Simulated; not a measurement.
# Timings for C4H6F3N: r²SCAN, CCSD(T) and more

C4H6F3N (SMILES CC(C=N)C(F)(F)F) has 14 atoms, and is taken here as neutral and with spin multiplicity 1. A run at the CCSD(T)/def2-SVP level (142 basis functions) needed 11 s, on 4 threads of an Intel Xeon 6975P-C (Granite Rapids). Every run below took under a minute.

Neighbour distances include: C–F 1.33 to 1.34 Å, C–N 1.26 Å, C–C 1.51 to 1.52 Å, N–H 1.02 Å. Single points, run with an electronic-structure code. Each one ran with 4 threads of an Intel Xeon 6975P-C (Granite Rapids).
- MP2 (def2-TZVPP, 332 functions; 8 frozen orbitals): 5.1 s; energy −509.55140 hartree, correlation energy −1.60389 hartree
- CCSD(T) (def2-SVP, 142 functions; 8 frozen orbitals): 11 s; energy −508.67974 hartree, correlation energy −1.34154 hartree

No ratio is drawn from the two times, since the runs differ in settings.

Another geometry was used too. Neighbour distances include: C–F 1.34 Å, C–N 1.25 Å, C–C 1.52 to 1.53 Å, N–H 1.02 Å. Single point, computed with an electronic-structure code. Settings: def2-SVP (142 functions); no search from other starts. r²SCAN-D4 took 0.88 s on 4 threads of an Intel Xeon 6975P-C (Granite Rapids). Result: energy −509.67997 hartree.

The CCSD(T)/def2-SVP run was launched with `dft run input.yaml --threads 4 --pin off --max-ram 7830MiB --events-out events.jsonl --progress --plain --runs-dir runs`.

Times are wall-clock times, each measured once on a shared host, where other jobs can slow it. The times of the program are those of a development build of December 2026. Unless noted, its times include a search for a lower state from other starts. Results belong to these settings; their convergence is not shown here.
